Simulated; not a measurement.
# How long does CCSD(T) take for CH2BrI?

CH2BrI has 5 atoms, and is taken here as neutral and with spin multiplicity 3, which need not be its ground state. A run at the CCSD(T)/def2-TZVPP level (157 basis functions) took 4.5 min, on 2 threads of an Intel Xeon Platinum 8259CL (Cascade Lake). Every run below took under five minutes.

Neighbour distances: I–Br 3.08 Å, C–I 2.06 Å, C–H 1.08 Å. Single point, run with an electronic-structure code. Settings: def2-TZVPP (157 functions); unrestricted; core potential. CCSD(T) (14 frozen orbitals) took 4.5 min on 2 threads of an Intel Xeon Platinum 8259CL (Cascade Lake). Result: energy −2908.97513 hartree, correlation energy −0.92738 hartree.

Another geometry was used too. Neighbour distances: I–Br 2.77 Å, C–I 1.99 Å, C–H 1.07 Å. Single point, computed with an electronic-structure code. Settings: def2-SVP (82 functions); unrestricted; no search from other starts; core potential. r²SCAN-D4 took 2.0 s on 2 threads of an Intel Xeon Platinum 8259CL (Cascade Lake). Result: energy −2910.78391 hartree.

The CCSD(T)/def2-TZVPP run was launched with `dft run input.yaml --threads 2 --pin off --max-ram 4350MiB --events-out events.jsonl --progress --plain --runs-dir runs`.

Times are wall-clock times, each measured once on a shared host, where other jobs can slow it. The times of the program are those of a development build of December 2026. Unless noted, its times include a search for a lower state from other starts. Results belong to these settings; their convergence is not shown here.
